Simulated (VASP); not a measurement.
# Co2Al: results and run times by method

The system is a crystal of composition Co2Al. A run at the r²SCAN level (3 atoms, 11×11×10 k mesh) finished in 15 min in VASP, with 1 MPI rank on an AMD EPYC (Zen 3).

Cell: 3 atoms, space group P6/mmm, edges of 3.948, 3.948 and 2.586 Å, angles of 90°, 90° and 120°, 11.63 Å³ per atom. Single points with forces and stress, computed with VASP 6.6.1. Settings: plane waves to 520 eV with PAW (Al, Co); a 12×12×18 k mesh; no spin polarisation. Hardware for each run: 1 MPI rank on an Intel Xeon Platinum 8259CL (Cascade Lake).
- PBE (also fields on a grid): 3.3 min; no gap, pressure −0.2 GPa
- revPBE: 79 s; no gap, pressure 2.9 GPa

No ratio is drawn from the two times, since the runs differ in settings.

Another cell: 3 atoms, space group P6/mmm, edges of 3.468, 3.468 and 3.372 Å, angles of 90°, 90° and 60°, 11.71 Å³ per atom. Single point with forces and stress, computed with VASP 6.6.1. Settings: plane waves to 660 eV with PAW (Al, Co); an 11×11×10 k mesh; no spin polarisation. r²SCAN took 15 min with 1 MPI rank on an AMD EPYC (Zen 3). Result: no gap, pressure 22.4 GPa.

The time of r²SCAN includes a first step with PBE, which took 3.3 min.

Each step of the r²SCAN run was launched with `mpirun -np 1 vasp_std > vasp.out`.

Each time is the wall time of a single run on a shared host, where other jobs can slow it. Results belong to these settings; their convergence is not shown here.
